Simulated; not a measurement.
Li64O32F at 2 levels of theory: results, times and hardware

The system is a supercell of composition Li64O32F with a charge of +1 per cell. A run at the HSE06 level (97 atoms, 1×1×1 shifted k mesh) took 27 s, on one NVIDIA GB200 GPU and 8 threads of an Arm Neoverse V2. Every run below took under a minute.

Cell: 97 atoms, edges of 9.160 Å, angles of 90°, 7.92 Å³ per atom. Single points with forces, populations and analysis of states, run with an electronic-structure code. Settings: a 1×1×1 shifted k mesh; spin-polarised; symmetry off. Hardware for each run: one NVIDIA GB200 GPU and 8 threads of an Arm Neoverse V2.

Method  Basis        Gap (eV)  Largest force (eV/Å)  Net moment (μB)  Wall time
r²SCAN  PAW, 500 eV  0.15      0.039                 2.00             5.5 s
HSE06   PAW, 420 eV  0.46      0.200                 2.00             27 s

No ratio is drawn from the two times, since the runs differ in settings. At one k point in this cell, the results of HSE06 may be off.

The HSE06 run was launched with:
    dft run in.yaml --threads 8 --pin off --max-ram 118750MiB --runs-dir r --events-out ev --progress --plain --backend cuda --devices 0, --max-vram 170GiB

Times are wall-clock times, each measured once on a shared host, where other jobs can slow it. Other jobs may have used the GPU too. The program was a development build of December 2026, and later builds may differ in speed. With spin, its times can include a search for a lower state. Gaps lie between the cell's highest filled and lowest empty level on the k mesh. The results hold for the settings shown, and need not be converged.
